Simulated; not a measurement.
# Timings for AlSiNH4Br: HF and r²SCAN

AlSiNH4Br has 8 atoms, and is taken here as neutral and with spin multiplicity 2. A run at the r²SCAN-D4/def2-SVP level (102 basis functions) needed 5.1 s, on 2 threads of an Arm Neoverse V1. Every run below took under ten seconds.

Neighbour distances include: Al–Br 2.26 Å, Al–Si 2.57 Å, Si–N 1.81 Å, Al–N 2.12 Å. Single points, run with an electronic-structure code. Settings: unrestricted. Hardware for each run: 2 threads of an Arm Neoverse V1.

| Method | Basis | Energy (hartree) | Wall time | Notes |
| --- | --- | --- | --- | --- |
| r²SCAN-D4 | def2-SVP (102 functions) | −3162.63742 | 5.1 s | no search from other starts |
| HF | STO-3G (45 functions) | −3125.38199 | 0.85 s |  |

No ratio is drawn from the two times, since the runs differ in settings.

The r²SCAN-D4/def2-SVP run was launched with `dft run input.yaml --threads 2 --pin off --max-ram 4350MiB --events-out events.jsonl --progress --plain --runs-dir runs`.

Each time is the wall time of a single run on a shared host, where other jobs can slow it. The program was a development build of December 2026, and later builds may differ in speed. Unless noted, its times include a search for a lower state from other starts. Results belong to these settings; their convergence is not shown here.
